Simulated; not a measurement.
# The cost of calculations on CH3AlFNS

CH3AlFNS (SMILES N=[CH][Al]([F])[SH]) has 8 atoms, and is taken here as neutral and with spin multiplicity 3, which need not be its ground state. A run at the B2PLYP/aug-pcseg-2 level (307 basis functions) needed 57 s, on 2 threads of an Arm Neoverse V1.

Neighbour distances include: Al–S 2.16 Å, Al–F 1.65 Å, Al–C 1.97 Å, C–N 1.27 Å. Single points, run with an electronic-structure code. Settings: unrestricted. Each run used 2 threads of an Arm Neoverse V1.
- CAM-B3LYP (def2-SVP, 93 functions; also forces): 55 s; energy −834.68993 hartree, dipole 3.78 D
- B2PLYP (aug-pcseg-2, 307 functions; 13 frozen orbitals): 57 s; energy −834.84408 hartree

No ratio is drawn from the two times, since the runs differ in settings.

The B2PLYP/aug-pcseg-2 run was launched with `dft run in.yaml --threads 2 --pin off --events-out ev --progress --plain --max-ram 4352MiB`.

Times are wall-clock times, each measured once on a shared host, where other jobs can slow it. The times of the program are those of a development build of December 2026. Unless noted, its times include a search for a lower state from other starts. Results belong to these settings; their convergence is not shown here.
